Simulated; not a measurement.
# C3H7GeN at 8 levels of theory: results, times and hardware

C3H7GeN (SMILES CC#[C][GeH2][NH2]) has 12 atoms, and is taken here as neutral and with spin multiplicity 1. A run at the CCSD(T)/def2-TZVPP level (270 basis functions) finished in 77 s, on 4 threads of an Intel Xeon 6975P-C (Granite Rapids). Every run below took under five minutes.

Neighbour distances include: Ge–N 1.84 Å, Ge–C 1.90 Å, C–C 1.21 to 1.45 Å, Ge–H 1.53 Å. Single points, run with an electronic-structure code. Hardware for each run: 4 threads of an Intel Xeon 6975P-C (Granite Rapids).

| Method | Basis | Energy (hartree) | Correlation energy (hartree) | HOMO–LUMO gap (eV) | Dipole (D) | Wall time | Notes |
| --- | --- | --- | --- | --- | --- | --- | --- |
| PBE-D4 | def2-TZVPP (270 functions) | −2249.76932 | – | 5.14 | 2.10 | 1.8 s | also forces |
| r²SCAN-D4 | def2-TZVPP (270 functions) | −2250.19666 | – | 5.74 | 2.19 | 2.8 s | also forces |
| B3LYP-D4 | def2-TZVPP (270 functions) | −2250.37711 | – | 6.90 | 2.12 | 3.6 s | also forces |
| PBE0-D4 | def2-TZVPP (270 functions) | −2249.84080 | – | 7.40 | – | 2.3 s |  |
| ωB97X-V | def2-TZVPP (270 functions) | −2250.06595 | – | 11.82 | – | 5.5 s |  |
| B2PLYP | def2-TZVPP (270 functions) | −2249.79242 | – | – | – | 4.1 s | 13 frozen orbitals |
| MP2 | def2-QZVPP (527 functions) | −2248.83446 | −1.25631 | – | – | 19 s | 13 frozen orbitals |
| CCSD(T) | def2-TZVPP (270 functions) | −2248.54973 | −1.02112 | – | – | 77 s | 13 frozen orbitals |

On like hardware and at like settings, r²SCAN-D4/def2-TZVPP took about 1.6 times as long as PBE-D4/def2-TZVPP, and B3LYP-D4/def2-TZVPP about 2.1 times. No ratio to PBE-D4/def2-TZVPP is drawn for the other higher levels, since the runs differ in settings.

The CCSD(T)/def2-TZVPP run was launched with `dft run in.yaml --threads 4 --pin off --events-out ev --progress --plain --max-ram 10444MiB`.

Each time is the wall time of a single run on a host shared with other jobs, which makes it rough. The times of the program are those of a development build of December 2026. Unless noted, its times include a search for a lower state from other starts. The results hold for the settings shown, and need not be converged.
